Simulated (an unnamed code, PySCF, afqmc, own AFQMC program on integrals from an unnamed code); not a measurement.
# The cost of calculations on HfF3

HfF3 has 4 atoms, and is taken here as neutral and with spin multiplicity 2. A run at the CCSD(T)/def2-TZVPP level (149 basis functions) finished in 4.5 s in the unnamed code, on one NVIDIA H100 GPU and 1 thread of an AMD EPYC 7R13 (Zen 3).

Neighbour distances: Hf–F 1.91 to 2.13 Å. Single points, computed with the unnamed code. Settings: def2-SVP (74 functions); unrestricted; core potential.

| Method | Energy (hartree) | Correlation energy (hartree) | Wall time | Hardware | Notes |
| --- | --- | --- | --- | --- | --- |
| PBE | −347.12767 | – | 16 s | 1 thread, AMD EPYC 7R13 (Zen 3) |  |
| r²SCAN | −347.27816 | – | 36 s | 1 thread, AMD EPYC 7R13 (Zen 3) |  |
| HF | −345.61567 | – | 5.5 s | 1 thread, AMD EPYC 7R13 (Zen 3) |  |
| B3LYP | −347.39468 | – | 4.2 s | 1 thread, AMD EPYC 7R13 (Zen 3) |  |
| PBE0 | −347.07454 | – | 4.2 s | 1 thread, AMD EPYC 7R13 (Zen 3) |  |
| ωB97M-V | −347.21979 | – | 18 s | 1 thread, AMD EPYC 7R13 (Zen 3) |  |
| B2PLYP | −346.99250 | – | 7.0 s | 1 thread, AMD EPYC 7R13 (Zen 3) | 7 frozen orbitals |
| RPA@PBE | −346.51893 | −0.98609 | 21 s | 1 thread, AMD EPYC 7R13 (Zen 3) | 7 frozen orbitals |
| CCSD(T) | −346.28207 | −0.66640 | 79 s | 1 thread, AMD EPYC 7R13 (Zen 3) | 7 frozen orbitals |
| CCSDT(Q) | −346.28562 | −0.66994 | 6.5 min | 1 × NVIDIA H100 + 2 threads, AMD EPYC 7R13 (Zen 3) | 7 frozen orbitals |

No ratio to PBE is drawn for the higher levels, because of different hardware or searches for a lower state. CCSDT(Q) lies 3.55 millihartree below CCSD(T).

Another geometry was used too. Neighbour distances: Hf–F 1.90 Å. Single points, run with the unnamed code. Settings: unrestricted; core potential. Hardware for each run: one NVIDIA H100 GPU and 1 thread of an AMD EPYC 7R13 (Zen 3).

| Method | Basis | Energy (hartree) | Correlation energy (hartree) | Wall time | Notes |
| --- | --- | --- | --- | --- | --- |
| PBE | def2-TZVP (133 functions) | −347.65142 | – | 12 s |  |
| r²SCAN | def2-TZVP (133 functions) | −347.81478 | – | 9.5 s |  |
| PBE0 | def2-TZVP (133 functions) | −347.60810 | – | 13 s |  |
| B2PLYP | def2-TZVP (133 functions) | −347.58998 | – | 7.5 s | 7 frozen orbitals |
| CCSD(T) | def2-TZVPP (149 functions) | −347.04900 | −0.87313 | 4.5 s | 7 frozen orbitals |

No ratio to PBE/def2-TZVP is drawn for the higher levels, because of different settings or searches for a lower state. A busy host probably lengthened several of these runs.

The geometry is the same as just above. Single point, run with afqmc (an in-house AFQMC program). Settings: def2-SVP (74 functions); unrestricted; 25 correlated electrons; integrals made beforehand. AFQMC/CISD (phaseless, with the CISD trial state; statistical error 0.30 millihartree). Result: energy −346.43650 hartree.

Neighbour distances: Hf–F 1.90 Å. Single points, run with PySCF 2.14.0. Settings: unrestricted; density fitting; core potential. Hardware for each run: 1 thread of an Intel Xeon at 2.5 GHz (Skylake/Cascade Lake).

| Method | Basis | Energy (hartree) | Correlation energy (hartree) | Notes |
| --- | --- | --- | --- | --- |
| PBE-D4 | def2-TZVPP (149 functions) | −347.65924 | – |  |
| r²SCAN-D4 | def2-TZVPP (149 functions) | −347.82104 | – |  |
| PBE0-D4 | def2-TZVPP (149 functions) | −347.61630 | – |  |
| B2PLYP | def2-TZVPP (149 functions) | −347.65960 | – | 3 frozen orbitals |
| MP2 | def2-QZVPP (252 functions) | −347.35952 | −1.16878 | 3 frozen orbitals |
| CCSD(T) | def2-SVP (74 functions) | −346.55678 | −0.77899 | 3 frozen orbitals |

The CCSD(T)/def2-TZVPP run was launched with `dft run in.yaml --threads 1 --pin off --events-out ev --progress --plain --max-ram 16896MiB --backend cuda --devices 0, --max-vram 18GiB`.

Each time is the wall time of a single run on a host shared with other jobs, which makes it rough. Other jobs may have used the GPU too. The unnamed code was a development build of December 2026, and later builds may differ in speed. Unless noted, its times include a search for a lower state from other starts. Results belong to these settings; their convergence is not shown here.
